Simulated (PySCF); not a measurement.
# C6H5F3: results and run times by method

C6H5F3 (SMILES FC(F)(F)C#CC1CC1) has 14 atoms, and is taken here as neutral and with spin multiplicity 1. An NMR calculation at the PBE0/pcSseg-1 level (178 basis functions) needed 36 s in PySCF, on 1 thread of an Arm Neoverse V1. Every run below took under a minute.

Neighbour distances: C–F 1.34 to 1.35 Å, C–C 1.20 to 1.51 Å, C–H 1.08 Å. NMR calculations with field gradients, computed with PySCF 2.14.0 (with in-house routines). Settings: density fitting. Each run used 1 thread of an Arm Neoverse V1.
- PW91 (6-31++G**, 192 functions; also fields on a grid): 47 s; mean C shielding 143.7 ppm, mean H shielding 30.74 ppm, HOMO–LUMO gap 5.54 eV
- CAM-B3LYP (6-31++G**, 192 functions): 35 s; mean C shielding 147.9 ppm, mean H shielding 30.91 ppm, HOMO–LUMO gap 9.47 eV
- PBE0 (pcSseg-1, 178 functions; also fields on a grid): 36 s; mean C shielding 133.8 ppm, mean H shielding 30.71 ppm, HOMO–LUMO gap 7.94 eV

No ratio to PW91/6-31++G** is drawn for CAM-B3LYP/6-31++G** or PBE0/pcSseg-1, since the runs differ in settings.

Times are wall-clock times, each measured once on a shared host, where other jobs can slow it. Results belong to these settings; their convergence is not shown here.
